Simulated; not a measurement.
# CuB31P32: results and run times by method

The system is a supercell of composition CuB31P32 with a charge of +1 per cell. A run at the HSE06 level (64 atoms, 1×1×1 shifted k mesh) finished in 4.4 min, on 7 threads of an Arm Neoverse V2. Every run below took under five minutes.

Cell: 64 atoms, edges of 9.040 Å, angles of 90°, 11.54 Å³ per atom. Single point with forces, populations and analysis of states, run with an electronic-structure code. Settings: plane waves to 420 eV with PAW; a 1×1×1 shifted k mesh; spin-polarised; symmetry off. HSE06 took 4.4 min on 7 threads of an Arm Neoverse V2. Result: largest force 0.303 eV/Å.

At one k point in this cell, the results of HSE06 may be off.

Starting cell: 64 atoms, edges of 9.040 Å, angles of 90°, 11.54 Å³ per atom. Its atoms' positions may differ from those above. Relaxation of the atoms, run with an electronic-structure code. Further output: populations. Settings: plane waves to 420 eV with PAW; a 1×1×1 shifted k mesh; spin-polarised; symmetry off. PBEsol took 43 s on 7 threads of an Arm Neoverse V2. Result: gap 0.13 eV, net moment 1.00 μB.

The HSE06 run was launched with `dft run in.yaml --threads 7 --pin off --max-ram 13300MiB --runs-dir r --events-out ev --progress --plain`.

Times are wall-clock times, each measured once on a shared host, where other jobs can slow it. The program was a development build of December 2026, and later builds may differ in speed. With spin, its times can include a search for a lower state. Gaps lie between the cell's highest filled and lowest empty level on the k mesh. The results hold for the settings shown, and need not be converged.
